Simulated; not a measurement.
# The cost of calculations on C2H6SeSi

C2H6SeSi has 10 atoms, and is taken here as neutral and with spin multiplicity 1. A run at the CCSD(T)/def2-TZVPP level (236 basis functions) finished in 2.0 min, on 4 threads of an Arm Neoverse V2. Every run below took under five minutes.

Neighbour distances include: Si–Se 2.70 Å, C–Se 1.98 Å, Si–C 1.88 Å, Si–H 1.49 Å. Single points, computed with an electronic-structure code. Each run used 4 threads of an Arm Neoverse V2.

| Method | Basis | Energy (hartree) | Correlation energy (hartree) | HOMO–LUMO gap (eV) | Dipole (D) | Wall time | Notes |
| --- | --- | --- | --- | --- | --- | --- | --- |
| PBE-D4 | def2-TZVPP (236 functions) | −2770.28382 | – | 3.59 | 0.95 | 2.3 s | also forces |
| r²SCAN-D4 | def2-TZVPP (236 functions) | −2770.81294 | – | 4.05 | 1.10 | 4.7 s | also forces |
| B3LYP-D4 | def2-TZVPP (236 functions) | −2770.97312 | – | 5.13 | 1.06 | 4.3 s | also forces |
| PBE0-D4 | def2-TZVPP (236 functions) | −2770.40333 | – | 5.58 | – | 2.9 s |  |
| ωB97X-V | def2-TZVPP (236 functions) | −2770.61154 | – | 9.90 | – | 7.5 s |  |
| B2PLYP | def2-TZVPP (236 functions) | −2770.32146 | – | – | – | 4.8 s | 16 frozen orbitals |
| MP2 | def2-QZVPP (453 functions) | −2769.16566 | −1.07242 | – | – | 19 s | 16 frozen orbitals |
| CCSD(T) | def2-TZVPP (236 functions) | −2768.84299 | −0.80963 | – | – | 2.0 min | 16 frozen orbitals |

On like hardware and at like settings, r²SCAN-D4/def2-TZVPP took about 2.0 times as long as PBE-D4/def2-TZVPP, and B3LYP-D4/def2-TZVPP about 1.9 times. No ratio to PBE-D4/def2-TZVPP is drawn for the other higher levels, since the runs differ in settings.

The CCSD(T)/def2-TZVPP run was launched with `dft run in.yaml --threads 4 --pin off --events-out ev --progress --plain --max-ram 10444MiB`.

Times are wall-clock times, each measured once on a host shared with other jobs, which makes it rough. The program was a development build of December 2026, and later builds may differ in speed. Unless noted, its times include a search for a lower state from other starts. The results hold for the settings shown, and need not be converged.
